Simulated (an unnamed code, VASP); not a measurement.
# MgZnTe2: results and run times by method

The system is a crystal of composition MgZnTe2. A run at the G₀W₀@PBE level (4 atoms, 4×4×4 k mesh) finished in 2.0 min in the unnamed code, on one NVIDIA H100 GPU and 2 threads of an AMD EPYC 7R13 (Zen 3).

Cell: 4 atoms, space group R3m, edges of 7.741 Å, angles of 33.3°, 31.15 Å³ per atom. Single points, run with the unnamed code. Settings: no spin polarisation.

| Method | Basis | k mesh | Gap (eV) | Pressure (GPa) | Largest force (eV/Å) | Wall time | Hardware | Notes |
| --- | --- | --- | --- | --- | --- | --- | --- | --- |
| PBE | PAW, 420 eV | 4×4×4 | 1.34 | 1.2 | 0.049 | 2.7 s | 4 threads, Arm Neoverse N1 | also forces and stress |
| r²SCAN | PAW, 500 eV | 6×6×6 | 1.87 | 0.0 | 0.000 | 19 s | 2 threads, Arm Neoverse V1 | also forces, stress and bands on a path |
| HSE06 | PAW, 420 eV | 4×4×4 | 2.30 | 0.4 | 0.065 | 65 s | 4 threads, Arm Neoverse N1 | also forces and stress |
| PBE0 | PAW, 420 eV | 4×4×4 | 2.93 | 0.3 | 0.055 | 3.4 min | 2 threads, Arm Neoverse V1 | also forces, stress and bands on a path |
| G₀W₀@HSE06 | PAW, 420 eV | 4×4×4 | 2.82 | – | – | 2.5 min | 1 × NVIDIA H100 + 2 threads, AMD EPYC 7R13 (Zen 3) | 683 empty bands; screening to 180 eV; contour deformation |
| G₀W₀@PBE | PAW, 420 eV | 4×4×4 | 2.30 | – | – | 2.0 min | 1 × NVIDIA H100 + 2 threads, AMD EPYC 7R13 (Zen 3) | 1325 empty bands; screening to 260 eV; contour deformation |
| G₀W₀@PBE0 | PAW, 420 eV | 4×4×4 | 3.02 | – | – | 2.2 min | 1 × NVIDIA H100 + 2 threads, AMD EPYC 7R13 (Zen 3) | 683 empty bands; screening to 180 eV; contour deformation |

With matching settings and hardware, HSE06 took about 24 times as long as PBE. No ratio to PBE is drawn for the other higher levels, since the runs differ in hardware and settings. The gap is 0.96 eV wider with HSE06 than with PBE. The 2.82 eV of G₀W₀@HSE06 is a quasiparticle gap; its starting point has 2.30 eV.

The cell is the same as above. Single points, run with VASP 6.6.1. Settings: no spin polarisation.

| Method | Basis | k mesh | Gap (eV) | Pressure (GPa) | Largest force (eV/Å) | Notes |
| --- | --- | --- | --- | --- | --- | --- |
| PBE | PAW (Mg, Te, Zn), 600 eV | 4×4×4 | 1.34 | 1.2 | 0.058 | also forces and stress |
| r²SCAN | PAW (Mg, Te, Zn), 660 eV | 4×4×4 | 1.86 | 0.1 | 0.032 | also forces and stress |
| HSE06 | PAW (Mg, Te, Zn), 520 eV | 2×2×2 | 2.30 | 2.1 | 0.215 | also forces and stress |
| G₀W₀@PBE | PAW (Mg_GW, Te_GW, Zn_GW), 500 eV | 4×4×4 | 2.43 | – | – | 215 bands; screening to 80 eV; PRECFOCK = Fast |

The 2.43 eV of G₀W₀@PBE is a quasiparticle gap; its starting point has 1.33 eV.

Starting cell: 4 atoms, space group R3m, edges of 7.805 Å, angles of 33.3°, 31.98 Å³ per atom. Relaxation of cell and atoms, run with the unnamed code. Settings: plane waves to 500 eV with PAW; a 6×6×6 k mesh; no spin polarisation. r²SCAN took 79 s on 2 threads of an Arm Neoverse V1. Result: relaxed volume 31.15 Å³/atom, gap 1.87 eV.

The r²SCAN (unnamed code, relaxation) run was launched with `dft run input.yaml --threads 2 --pin off --max-ram 2211MiB --backend cpu --events-out ev --progress --plain --runs-dir out`.

Each time is the wall time of a single run on a host shared with other jobs, which makes it rough. Other jobs may have used the GPU too. The times of the unnamed code are those of a development build of December 2026. Gaps are read on the k mesh, which can miss the band edges. The 2×2×2 mesh is coarse, and a denser one would cost more. Results belong to these settings; their convergence is not shown here.
